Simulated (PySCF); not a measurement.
C3H8OS2 at 3 levels of theory: results, times and hardware

C3H8OS2 (SMILES COCSSC) has 14 atoms, and is taken here as neutral and with spin multiplicity 1. An NMR calculation at the PBE0/pcSseg-1 level (156 basis functions) needed 19 s in PySCF, on 1 thread of an Arm Neoverse V2. Every run below took under a minute.

Neighbour distances: S–S 2.02 Å, C–S 1.83 to 1.86 Å, C–O 1.37 to 1.41 Å, C–H 1.08 to 1.10 Å. NMR calculations, computed with PySCF 2.14.0 (with in-house routines). Settings: density fitting. Hardware for each run: 1 thread of an Arm Neoverse V2.

Method  Basis                     Mean C shielding (ppm)  Mean H shielding (ppm)  HOMO–LUMO gap (eV)  Wall time  Notes
KT3     6-311G** (172 functions)  136.7                   28.90                   4.30                22 s
OPBE    pcSseg-1 (156 functions)  132.4                   28.22                   4.47                12 s       continuum solvent, chloroform
PBE0    pcSseg-1 (156 functions)  131.1                   28.44                   6.58                19 s       also field gradients and fields on a grid

No ratio to KT3/6-311G** is drawn for PBE0/pcSseg-1, since the runs differ in settings.

Each time is the wall time of a single run on a shared host, where other jobs can slow it. Results belong to these settings; their convergence is not shown here.
